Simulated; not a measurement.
# C3H4ClN3 at 3 levels of theory: results, times and hardware

C3H4ClN3 (SMILES Cc1n[nH]nc1Cl) has 11 atoms, and is taken here as neutral and with spin multiplicity 1. A run at the CCSD(T)/def2-SVP level (122 basis functions) needed 44 s, on 2 threads of an Intel Xeon at 2.5 GHz (Skylake/Cascade Lake). Every run below took under a minute.

Neighbour distances include: C–Cl 1.71 Å, N–N 1.31 Å, C–N 1.32 to 1.33 Å, C–C 1.41 to 1.48 Å. Single points, run with an electronic-structure code. Each run used 2 threads of an Intel Xeon at 2.5 GHz (Skylake/Cascade Lake).
- MP2 (def2-TZVPP, 284 functions; 11 frozen orbitals): 32 s; energy −740.12995 hartree, correlation energy −1.28073 hartree
- CCSD(T) (def2-SVP, 122 functions; 11 frozen orbitals): 44 s; energy −739.47242 hartree, correlation energy −1.10201 hartree

No cost ratio is given, since the runs differ in settings.

Another geometry was used too. Neighbour distances include: C–Cl 1.70 Å, N–N 1.31 to 1.32 Å, C–N 1.32 Å, C–C 1.42 to 1.48 Å. Single point, run with an electronic-structure code. Settings: def2-SVP (122 functions); no search from other starts. r²SCAN-D4 took 5.4 s on 2 threads of an Intel Xeon at 2.5 GHz (Skylake/Cascade Lake). Result: energy −740.61784 hartree, HOMO–LUMO gap 5.40 eV.

The CCSD(T)/def2-SVP run was launched with `dft run input.yaml --threads 2 --pin off --max-ram 5220MiB --events-out events.jsonl --progress --plain --runs-dir runs`.

Each time is the wall time of a single run on a shared host, where other jobs can slow it. The program was a development build of December 2026, and later builds may differ in speed. Unless noted, its times include a search for a lower state from other starts. The results hold for the settings shown, and need not be converged.
